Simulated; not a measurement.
# What r²SCAN and CCSD(T) cost for CH6B3N3O2

CH6B3N3O2 (SMILES O=CN1BNB(O)NB1) has 15 atoms, and is taken here as neutral and with spin multiplicity 1. A run at the CCSD(T)/def2-SVP level (156 basis functions) took 2.5 min, on 2 threads of an Intel Xeon at 2.5 GHz (Skylake/Cascade Lake). Every run below took under five minutes.

Neighbour distances include: C–O 1.20 Å, C–N 1.41 Å, B–O 1.37 Å, B–N 1.41 to 1.46 Å. Single points, computed with an electronic-structure code. Each one ran with 2 threads of an Intel Xeon at 2.5 GHz (Skylake/Cascade Lake).

| Method | Basis | Energy (hartree) | Correlation energy (hartree) | Wall time | Notes |
| --- | --- | --- | --- | --- | --- |
| MP2 | def2-TZVPP (363 functions) | −430.49456 | −1.50715 | 44 s | 9 frozen orbitals |
| CCSD(T) | def2-SVP (156 functions) | −429.79730 | −1.30365 | 2.5 min | 9 frozen orbitals |

No ratio is drawn from the two times, since the runs differ in settings.

Another geometry was used too. Neighbour distances include: C–O 1.20 Å, C–N 1.37 Å, B–O 1.36 Å, B–N 1.40 to 1.45 Å. Single point, computed with an electronic-structure code. Settings: def2-SVP (156 functions); no search from other starts. r²SCAN-D4 took 7.2 s on 2 threads of an Intel Xeon at 2.5 GHz (Skylake/Cascade Lake). Result: energy −430.72546 hartree, HOMO–LUMO gap 4.94 eV.

The CCSD(T)/def2-SVP run was launched with `dft run input.yaml --threads 2 --pin off --max-ram 5220MiB --events-out events.jsonl --progress --plain --runs-dir runs`.

Times are wall-clock times, each measured once on a host shared with other jobs, which makes it rough. The times of the program are those of a development build of December 2026. Unless noted, its times include a search for a lower state from other starts. Results belong to these settings; their convergence is not shown here.
